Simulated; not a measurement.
# How long does CCSD(T) take for NbH4O4F?

NbH4O4F has 10 atoms, and is taken here as neutral and with spin multiplicity 1. A run at the CCSD(T)/def2-SVP level (121 basis functions) needed 13 s, on 2 threads of an AMD EPYC 9R45 (Zen 5). Every run below took under a minute.

Neighbour distances: Nb–O 1.72 to 1.89 Å, F–H 0.95 Å, O–H 0.96 to 0.98 Å. No bond of normal length joins HF and NbH3O4, which come within 1.68 Å. Single points, run with an electronic-structure code. Settings: core potential. Each run used 2 threads of an AMD EPYC 9R45 (Zen 5).

| Method | Basis | Energy (hartree) | Correlation energy (hartree) | Wall time | Notes |
| --- | --- | --- | --- | --- | --- |
| MP2 | def2-TZVPP (267 functions) | −459.71451 | −1.71767 | 3.0 s | 5 frozen orbitals |
| CCSD(T) | def2-SVP (121 functions) | −458.79323 | −1.33083 | 13 s | 5 frozen orbitals |

No cost ratio is given, since the runs differ in settings.

The CCSD(T)/def2-SVP run was launched with `dft run input.yaml --threads 2 --pin off --max-ram 5220MiB --events-out events.jsonl --progress --plain --runs-dir runs`.

Times are wall-clock times, each measured once on a shared host, where other jobs can slow it. The times of the program are those of a development build of December 2026. Unless noted, its times include a search for a lower state from other starts. The results hold for the settings shown, and need not be converged.
